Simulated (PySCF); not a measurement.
# C2H3BN2Se: results and run times by method

C2H3BN2Se (SMILES N#C[BH2-][N+]#C[SeH]) has 9 atoms, and is taken here as neutral and with spin multiplicity 1. An NMR calculation at the B3LYP/pcSseg-2 level (285 basis functions) took 45 s in PySCF, on 1 thread of an Arm Neoverse V1. Every run below took under a minute.

Neighbour distances include: C–Se 1.82 Å, C–N 1.15 to 1.16 Å, B–N 1.55 Å, B–C 1.58 Å. NMR calculations, computed with PySCF 2.14.0 (with in-house routines). Settings: density fitting. Hardware for each run: 1 thread of an Arm Neoverse V1.
- KT2 (pcSseg-2, 285 functions): 53 s; mean C shielding 70.9 ppm, mean H shielding 27.85 ppm, HOMO–LUMO gap 3.18 eV
- PBE (pcSseg-2, 285 functions): 52 s; mean C shielding 59.4 ppm, mean H shielding 27.95 ppm, HOMO–LUMO gap 3.22 eV
- B3LYP (pcSseg-2, 285 functions): 45 s; mean C shielding 54.8 ppm, mean H shielding 28.30 ppm, HOMO–LUMO gap 4.87 eV
- PBE0 (cc-pVTZ, 235 functions; also field gradients): 32 s; mean C shielding 66.9 ppm, mean H shielding 28.11 ppm, HOMO–LUMO gap 5.32 eV

At the same numerical settings on the same kind of machine, B3LYP/pcSseg-2 took about 0.86 times as long as KT2/pcSseg-2. A ratio under one can come from fewer iterations or a quieter host. No ratio to KT2/pcSseg-2 is drawn for PBE0/cc-pVTZ, since the runs differ in settings.

Each time is the wall time of a single run on a host shared with other jobs, which makes it rough. Results belong to these settings; their convergence is not shown here.
